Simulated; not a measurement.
# What PBE and PBE0 cost for Mg2F2

Mg2F2 has 4 atoms, and is taken here as neutral and with spin multiplicity 1. A run at the PBE0-D4/def2-TZVP level (126 basis functions) needed 2.1 s, on 4 threads of an Intel Xeon at 2.5 GHz.

Neighbour distances: Mg–Mg 2.85 Å, Mg–F 1.89 Å. Single points, run with an electronic-structure code. Settings: def2-TZVP (126 functions). Each one ran with 4 threads of an Intel Xeon at 2.5 GHz.

| Method | Energy (hartree) | HOMO–LUMO gap (eV) | Wall time | Notes |
| --- | --- | --- | --- | --- |
| PBE-D4 | −599.64099 | 0.65 | 1.6 s | no search from other starts; started from an earlier run |
| r²SCAN-D4 | −599.93677 | 0.63 | 3.0 s | no search from other starts; started from an earlier run |
| PBE0-D4 | −599.66466 | 1.45 | 2.1 s |  |

No ratio to PBE-D4 is drawn for r²SCAN-D4 or PBE0-D4, because of different settings or a start from an earlier run.

The PBE0-D4 run was launched with `dft run in.yaml --threads 4 --pin off --events-out ev --progress --plain --max-ram 3916MiB`.

Each time is the wall time of a single run on a host shared with other jobs, which makes it rough. The times of the program are those of a development build of December 2026. Unless noted, its times include a search for a lower state from other starts. The results hold for the settings shown, and need not be converged.
